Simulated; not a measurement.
# The cost of calculations on C3H4Al

C3H4Al has 8 atoms, and is taken here with a charge of +1 and with spin multiplicity 3, which need not be its ground state. A run at the r²SCAN-D4/def2-SVP level (80 basis functions) finished in 3.6 s, on 2 threads of an Intel Xeon at 2.5 GHz (Skylake/Cascade Lake). Every run below took under ten seconds.

Neighbour distances: Al–C 1.95 Å, C–C 1.36 to 1.40 Å, C–H 1.08 to 1.10 Å. Single points, run with an electronic-structure code. Settings: unrestricted. Hardware for each run: 2 threads of an Intel Xeon at 2.5 GHz (Skylake/Cascade Lake).

| Method | Basis | Energy (hartree) | Wall time | Notes |
| --- | --- | --- | --- | --- |
| r²SCAN-D4 | def2-SVP (80 functions) | −358.51555 | 3.6 s | no search from other starts |
| HF | STO-3G (28 functions) | −353.32737 | 0.45 s |  |

No ratio is drawn from the two times, since the runs differ in settings. ⟨S²⟩ of the unrestricted determinant reaches 2.34, against 2.00 for a pure spin state.

The r²SCAN-D4/def2-SVP run was launched with `dft run input.yaml --threads 2 --pin off --max-ram 4350MiB --events-out events.jsonl --progress --plain --runs-dir runs`.

Each time is the wall time of a single run on a host shared with other jobs, which makes it rough. The program was a development build of December 2026, and later builds may differ in speed. Unless noted, its times include a search for a lower state from other starts. The results hold for the settings shown, and need not be converged.
